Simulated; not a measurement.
GaPH6O: results and run times by method

GaPH6O (SMILES [OH][GaH2-][PH3+]) has 9 atoms, and is taken here as neutral and with spin multiplicity 3, which need not be its ground state. A run at the PBE0/def2-TZVPD level (191 basis functions) needed 77 s, on 1 thread of an Arm Neoverse V1. Every run below took under five minutes.

Neighbour distances include: Ga–P 2.70 Å, Ga–O 1.84 Å, Ga–H 1.57 to 1.58 Å, P–H 1.41 to 1.42 Å. Single point, run with an electronic-structure code. Settings: def2-TZVPD (191 functions); unrestricted. PBE0 took 77 s on 1 thread of an Arm Neoverse V1. Result: energy −2344.41102 hartree.

Another geometry was used too. Neighbour distances include: Ga–P 2.60 Å, Ga–O 1.73 Å, Ga–H 1.54 Å, P–H 1.38 Å. Single point, run with an electronic-structure code. Settings: def2-SVP (94 functions); unrestricted; no search from other starts. r²SCAN-D4 took 14 s on 1 thread of an Arm Neoverse V1. Result: energy −2344.33368 hartree.

The PBE0/def2-TZVPD run was launched with:
    dft run input.yaml --threads 1 --pin off --max-ram 2610MiB --events-out events.jsonl --progress --plain --runs-dir runs

Each time is the wall time of a single run on a host shared with other jobs, which makes it rough. The times of the program are those of a development build of December 2026. Unless noted, its times include a search for a lower state from other starts. Results belong to these settings; their convergence is not shown here.
